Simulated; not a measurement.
# CH3AlOS: results and run times by method

CH3AlOS (SMILES [CH3][Al]1[O][S]1) has 7 atoms, and is taken here as neutral and with spin multiplicity 1. A run at the CCSD(T)/def2-TZVPP level (188 basis functions) took 37 s, on 2 threads of an Arm Neoverse V2. Every run below took under a minute.

Neighbour distances include: Al–S 2.11 Å, S–O 1.81 Å, Al–O 1.71 Å, Al–C 1.92 Å. Single points, run with an electronic-structure code. Settings: def2-TZVPP (188 functions). Hardware for each run: 2 threads of an Arm Neoverse V2.
- PBE-D4: 2.2 s; energy −755.41140 hartree
- r²SCAN-D4: 3.7 s; energy −755.73069 hartree
- B3LYP-D4: 2.1 s; energy −755.89201 hartree
- PBE0-D4: 2.2 s; energy −755.46313 hartree, HOMO–LUMO gap 4.54 eV
- ωB97M-V: 8.0 s; energy −755.76534 hartree
- CCSD(T) (12 frozen orbitals): 37 s; energy −754.71636 hartree, correlation energy −0.71522 hartree

On like hardware and at like settings, r²SCAN-D4 took about 1.6 times as long as PBE-D4, ωB97M-V about 3.6 times and CCSD(T) about 17 times.

The CCSD(T) run was launched with `dft run in.yaml --threads 2 --pin off --events-out ev --progress --plain --max-ram 4352MiB`.

Each time is the wall time of a single run on a shared host, where other jobs can slow it. The program was a development build of December 2026, and later builds may differ in speed. Unless noted, its times include a search for a lower state from other starts. Results belong to these settings; their convergence is not shown here.
